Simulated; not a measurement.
# How long does RPA@PBE take for Os4?

Os4 has 4 atoms, and is taken here with a charge of +1 and with spin multiplicity 4, which need not be its ground state. A run at the RPA@PBE/def2-TZVP level (160 basis functions) finished in 18 s, on 4 threads of an Arm Neoverse V1, building on an earlier run.

Neighbour distances: Os–Os 2.27 to 3.22 Å. Single points, computed with an electronic-structure code. Settings: def2-TZVP (160 functions); unrestricted; no search from other starts; core potential; started from an earlier run. Each run used 4 threads of an Arm Neoverse V1.

| Method | Energy (hartree) | Correlation energy (hartree) | Wall time | Notes |
| --- | --- | --- | --- | --- |
| PBE-D4 | −362.69764 | – | 18 s |  |
| r²SCAN-D4 | −362.63377 | – | 22 s |  |
| HSE06-D4 | −362.36966 | – | 23 s |  |
| PBE0-D4 | −362.36602 | – | 24 s |  |
| ωB97M-V | −361.93721 | – | 2.0 min |  |
| MP2 | −360.70928 | −1.69278 | 20 s | no frozen orbitals |
| RPA@PBE | −361.21135 | −2.52339 | 18 s | no frozen orbitals |

No ratio to PBE-D4 is drawn for the higher levels, because of a start from an earlier run. ⟨S²⟩ of the unrestricted determinant reaches 7.40, against 3.75 for a pure spin state.

The RPA@PBE run was launched with `dft run in.yaml --threads 4 --pin off --events-out ev --progress --plain --max-ram 3916MiB`.

Each time is the wall time of a single run on a host shared with other jobs, which makes it rough. The times of the program are those of a development build of December 2026. The results hold for the settings shown, and need not be converged.
